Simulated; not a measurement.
# The cost of calculations on Al32BO48Cl3

The system is a slab of composition Al32BO48Cl3. A run at the HSE06-D3(BJ) level (84 atoms, 1×1×1 k mesh) needed 95 s, on 8 threads of an Arm Neoverse V2.

Cell: 84 atoms, edges of 9.518, 9.518 and 23.672 Å, angles of 90°, 90° and 120°. Single points, run with an electronic-structure code. Settings: a 1×1×1 k mesh; no spin polarisation.

| Method | Basis | Gap (eV) | Largest force (eV/Å) | Wall time | Hardware | Notes |
| --- | --- | --- | --- | --- | --- | --- |
| PBE | PAW, 420 eV | 0.49 | 6.447 | 1.6 s | 1 × NVIDIA H100 + 4 threads, AMD EPYC 7R13 (Zen 3) | also forces |
| RPBE | PAW, 420 eV | 0.47 | 6.235 | 1.7 s | 1 × NVIDIA H100 + 4 threads, AMD EPYC 7R13 (Zen 3) | also forces |
| r²SCAN | PAW, 500 eV | 0.81 | 7.251 | 3.9 s | 1 × NVIDIA H100 + 4 threads, AMD EPYC 7R13 (Zen 3) | also forces |
| HSE06-D3(BJ) | PAW, 420 eV | 1.64 | – | 95 s | 8 threads, Arm Neoverse V2 |  |
| HSE06-D3(BJ) | PAW, 420 eV | 1.64 | – | 5.9 s | 1 × NVIDIA H100 + 4 threads, AMD EPYC 7R13 (Zen 3) |  |

No ratio to PBE is drawn for r²SCAN, HSE06-D3(BJ) (CPU) or HSE06-D3(BJ) (GPU), since the runs differ in hardware or settings. The gap is 1.15 eV wider with HSE06-D3(BJ) (CPU) than with PBE. The forces show that the atoms are well away from equilibrium.

The HSE06-D3(BJ) (CPU) run was launched with `dft run input.yaml --threads 8 --pin off --max-ram 15360MiB --backend cpu --events-out ev --progress --plain --runs-dir out`.

Each time is the wall time of a single run on a host shared with other jobs, which makes it rough. Other jobs may have used the GPU too. The program was a development build of December 2026, and later builds may differ in speed. Gaps lie between the cell's highest filled and lowest empty level on the k mesh. The 1×1×1 mesh is coarse, and a denser one would cost more. The results hold for the settings shown, and need not be converged.
